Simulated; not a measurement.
# What PBE and CCSD(T) cost for CH3CdFO

CH3CdFO (SMILES C[O][Cd][F]) has 7 atoms, and is taken here as neutral and with spin multiplicity 3, which need not be its ground state. A run at the CCSD(T)/def2-SVP level (88 basis functions) took 4.3 min, on 1 thread of an Arm Neoverse V2.

Neighbour distances: Cd–F 1.93 Å, Cd–O 1.95 Å, C–O 1.40 Å, C–H 1.10 Å. Single points, computed with an electronic-structure code. Settings: def2-SVP (88 functions); unrestricted; core potential. Each one ran with 1 thread of an Arm Neoverse V2.

| Method | Energy (hartree) | Correlation energy (hartree) | Wall time | Notes |
| --- | --- | --- | --- | --- |
| PBE | −382.17077 | – | 29 s |  |
| SVWN5 | −380.56768 | – | 13 s |  |
| r²SCAN | −382.34392 | – | 59 s |  |
| HF | −380.43502 | – | 9.0 s |  |
| PBE0 | −382.15142 | – | 28 s |  |
| MP2 | −381.28177 | −0.84675 | 12 s | 3 frozen orbitals |
| CCSD(T) | −381.31905 | −0.88403 | 4.3 min | 3 frozen orbitals |

No ratio to PBE is drawn for the higher levels, because of different settings or searches for a lower state. MP2 gives 96 % of the correlation energy of CCSD(T).

The CCSD(T) run was launched with `dft run input.yaml --threads 1 --pin off --max-ram 2610MiB --events-out events.jsonl --progress --plain --runs-dir runs`.

Times are wall-clock times, each measured once on a shared host, where other jobs can slow it. The times of the program are those of a development build of December 2026. Unless noted, its times include a search for a lower state from other starts. Results belong to these settings; their convergence is not shown here.
